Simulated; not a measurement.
# Timings for GeSe2: PBE, HSE06 and more

The system is a crystal of composition GeSe2. A run at the HSE06 level (18 atoms, 2×2×2 k mesh) needed 2.8 min, on one NVIDIA H100 GPU and 2 threads of an AMD EPYC 7R13 (Zen 3). Every run below took under five minutes.

Cell: 18 atoms, space group Fdd2, edges of 12.506, 7.229 and 13.457 Å, angles of 66.7°, 32.1° and 81.2°, 30.56 Å³ per atom. Single points with forces, stress and bands on a path, run with an electronic-structure code. Settings: no spin polarisation. Each one ran with one NVIDIA H100 GPU and 2 threads of an AMD EPYC 7R13 (Zen 3).

| Method | Basis | k mesh | Gap (eV) | Pressure (GPa) | Largest force (eV/Å) | Wall time | Notes |
| --- | --- | --- | --- | --- | --- | --- | --- |
| PBE | PAW, 420 eV | 4×4×4 | 1.58 | 1.9 | 0.371 | 15 s |  |
| r²SCAN | PAW, 500 eV | 4×4×4 | 1.91 | 0.0 | 0.005 | 13 s |  |
| HSE06 | PAW, 420 eV | 2×2×2 | 2.57 | 0.0 | 0.103 | 2.8 min | also fields on a grid |
| PBE0 | PAW, 420 eV | 2×2×2 | 3.28 | −0.1 | 0.120 | 2.8 min |  |

No ratio to PBE is drawn for r²SCAN, HSE06 or PBE0, since the runs differ in settings.

Starting cell: 18 atoms, space group Fdd2, edges of 12.865, 7.283 and 13.461 Å, angles of 69.5°, 32° and 78.5°, 34.11 Å³ per atom. Relaxation of cell and atoms, computed with an electronic-structure code. Settings: plane waves to 500 eV with PAW; a 4×4×4 k mesh; no spin polarisation. r²SCAN took 75 s on one NVIDIA H100 GPU and 2 threads of an AMD EPYC 7R13 (Zen 3). Result: relaxed volume 30.56 Å³/atom, gap 1.91 eV.

Each time is the wall time of a single run on a host shared with other jobs, which makes it rough. Other jobs may have used the GPU too. The times of the program are those of a development build of December 2026. Gaps are read on the k mesh, which can miss the band edges. Results belong to these settings; their convergence is not shown here.
